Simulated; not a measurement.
KAgBr3: results and run times by method

The system is a crystal of composition KAgBr3. A run at the r²SCAN level (10 atoms, 6×6×6 k mesh) needed 1.8 min, on 2 threads of an Arm Neoverse V1. Every run below took under five minutes.

Cell: 10 atoms, space group R3c, edges of 7.428 Å, angles of 61.6°, 30.05 Å³ per atom. Single points with forces and stress, run with an electronic-structure code. Settings: no spin polarisation.

Method  Basis        k mesh  Gap (eV)  Pressure (GPa)  Largest force (eV/Å)  Wall time  Hardware                                             Notes
PBE     PAW, 420 eV  3×3×3   none      1.1             0.020                 9.3 s      1 thread, Intel Xeon Platinum 8259CL (Cascade Lake)
r²SCAN  PAW, 500 eV  6×6×6   none      0.0             0.018                 1.8 min    2 threads, Arm Neoverse V1                           also Bader charges and fields on a grid

No cost ratio is given, since the runs differ in hardware and settings.

The r²SCAN run was launched with:
    dft run input.yaml --threads 2 --pin off --max-ram 4096MiB --backend cpu --events-out ev --progress --plain --runs-dir out

Times are wall-clock times, each measured once on a shared host, where other jobs can slow it. The times of the program are those of a development build of December 2026. The results hold for the settings shown, and need not be converged.
